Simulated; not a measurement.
# As6O8: results and run times by method

As6O8 has 14 atoms, and is taken here as neutral and with spin multiplicity 1. A run at the MP2/def2-SVP level (304 basis functions) took 40 s, on 4 threads of an Arm Neoverse V1, building on an earlier run.

Neighbour distances: As–As 2.63 Å, As–O 1.81 to 1.82 Å. Single points, run with an electronic-structure code. Settings: def2-SVP (304 functions); no search from other starts; started from an earlier run. Each one ran with 4 threads of an Arm Neoverse V1.
- PBE-D4: 11 s; energy −14012.64200 hartree, HOMO–LUMO gap 2.60 eV
- r²SCAN-D4 (also forces): 26 s; energy −14014.88223 hartree, HOMO–LUMO gap 3.01 eV, dipole 0.66 D
- PBE0-D4: 37 s; energy −14012.94550 hartree, HOMO–LUMO gap 4.53 eV
- MP2 (62 frozen orbitals): 40 s; energy −14004.93505 hartree, correlation energy −2.81199 hartree

No ratio to PBE-D4 is drawn for r²SCAN-D4, PBE0-D4 or MP2, because of different settings or a start from an earlier run.

The MP2 run was launched with `dft run in.yaml --threads 4 --pin off --events-out ev --progress --plain --max-ram 6963MiB`.

Times are wall-clock times, each measured once on a shared host, where other jobs can slow it. The program was a development build of December 2026, and later builds may differ in speed. Results belong to these settings; their convergence is not shown here.
